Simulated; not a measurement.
# Timings for AsP3SO2: PBE, CCSD(T) and more

AsP3SO2 has 7 atoms, and is taken here as neutral and with spin multiplicity 1. A run at the CCSD(T)/def2-SVP level (132 basis functions) took 7.0 s, on one NVIDIA H100 GPU and 2 threads of an AMD EPYC 7R13 (Zen 3), building on an earlier run. Every run below took under a minute.

Neighbour distances include: As–S 2.26 Å, As–O 1.81 Å, P–S 2.10 Å, P–P 2.27 to 2.29 Å. Single points, computed with an electronic-structure code. Settings: no search from other starts.

| Method | Basis | Energy (hartree) | Correlation energy (hartree) | HOMO–LUMO gap (eV) | Dipole (D) | Wall time | Hardware | Notes |
| --- | --- | --- | --- | --- | --- | --- | --- | --- |
| LDA | def2-TZVP (258 functions) | −3799.41468 | – | 3.11 | – | 3.7 s | 2 threads, AMD EPYC 7R13 (Zen 3) | started from an earlier run |
| PBE-D4 | def2-TZVP (258 functions) | −3807.74669 | – | 3.20 | 0.65 | 9.0 s | 2 threads, AMD EPYC 7R13 (Zen 3) | started from an earlier run; also forces |
| r²SCAN-D4 | def2-TZVP (258 functions) | −3808.66077 | – | 3.54 | – | 14 s | 2 threads, AMD EPYC 7R13 (Zen 3) | started from an earlier run |
| HF | 6-31G (97 functions) | −3803.06469 | – | 10.93 | – | 1.9 s | 2 threads, AMD EPYC 7R13 (Zen 3) |  |
| PBE0-D4 | def2-TZVP (258 functions) | −3807.89768 | – | 5.03 | – | 15 s | 2 threads, AMD EPYC 7R13 (Zen 3) | started from an earlier run |
| r²SCAN0-D4 | def2-TZVP (258 functions) | −3808.59092 | – | 5.22 | – | 17 s | 2 threads, AMD EPYC 7R13 (Zen 3) | started from an earlier run |
| ωB97M-V | def2-TZVP (258 functions) | −3808.60391 | – | 8.87 | – | 29 s | 2 threads, AMD EPYC 7R13 (Zen 3) | started from an earlier run |
| MP2 | def2-TZVP (258 functions) | −3805.20865 | −1.32265 | – | – | 18 s | 2 threads, AMD EPYC 7R13 (Zen 3) | 31 frozen orbitals; started from an earlier run |
| RPA@PBE | def2-TZVP (258 functions) | −3805.80982 | −2.04765 | – | – | 15 s | 2 threads, AMD EPYC 7R13 (Zen 3) | 31 frozen orbitals; started from an earlier run |
| CCSD(T) | def2-SVP (132 functions) | −3804.02178 | −1.12640 | – | – | 7.0 s | 1 × NVIDIA H100 + 2 threads, AMD EPYC 7R13 (Zen 3) | 31 frozen orbitals; started from an earlier run |

No ratio to PBE-D4/def2-TZVP is drawn for the higher levels, since the runs differ in hardware or settings. A busy host probably lengthened the run of CCSD(T)/def2-SVP.

The CCSD(T)/def2-SVP run was launched with `dft run in.yaml --threads 2 --pin off --events-out ev --progress --plain --max-ram 32768MiB --backend cuda --devices 0, --max-vram 18GiB`.

Times are wall-clock times, each measured once on a host shared with other jobs, which makes it rough. Other jobs may have used the GPU too. The times of the program are those of a development build of December 2026. Results belong to these settings; their convergence is not shown here.
